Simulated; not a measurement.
Timings for CH7GeSi: r²SCAN, CCSD(T) and more

CH7GeSi (SMILES C[SiH][GeH3]) has 10 atoms, and is taken here as neutral and with spin multiplicity 2. A run at the CCSD(T)/def2-SVP level (99 basis functions) needed 20 s, on 2 threads of an Arm Neoverse V1. Every run below took under a minute.

Neighbour distances include: Ge–Si 2.39 Å, Si–C 1.90 Å, Ge–H 1.54 to 1.55 Å, Si–H 1.50 Å. Single points, computed with an electronic-structure code. Settings: unrestricted. Each one ran with 2 threads of an Arm Neoverse V1.

Method   Basis                       Energy (hartree)  Correlation energy (hartree)  Wall time  Notes
MP2      def2-TZVPP (219 functions)  −2406.78539       −0.55046                      6.3 s      15 frozen orbitals
CCSD(T)  def2-SVP (99 functions)     −2406.35110       −0.52665                      20 s       15 frozen orbitals

No ratio is drawn from the two times, since the runs differ in settings.

Another geometry was used too. Neighbour distances include: Ge–Si 2.34 Å, Si–C 1.91 Å, Ge–H 1.50 to 1.51 Å, Si–H 1.48 Å. Single point, run with an electronic-structure code. Settings: def2-SVP (99 functions); unrestricted; no search from other starts. r²SCAN-D4 took 3.0 s on 2 threads of an Arm Neoverse V1. Result: energy −2408.32425 hartree.

The CCSD(T)/def2-SVP run was launched with:
    dft run input.yaml --threads 2 --pin off --max-ram 4350MiB --events-out events.jsonl --progress --plain --runs-dir runs

Times are wall-clock times, each measured once on a host shared with other jobs, which makes it rough. The program was a development build of December 2026, and later builds may differ in speed. Unless noted, its times include a search for a lower state from other starts. Results belong to these settings; their convergence is not shown here.
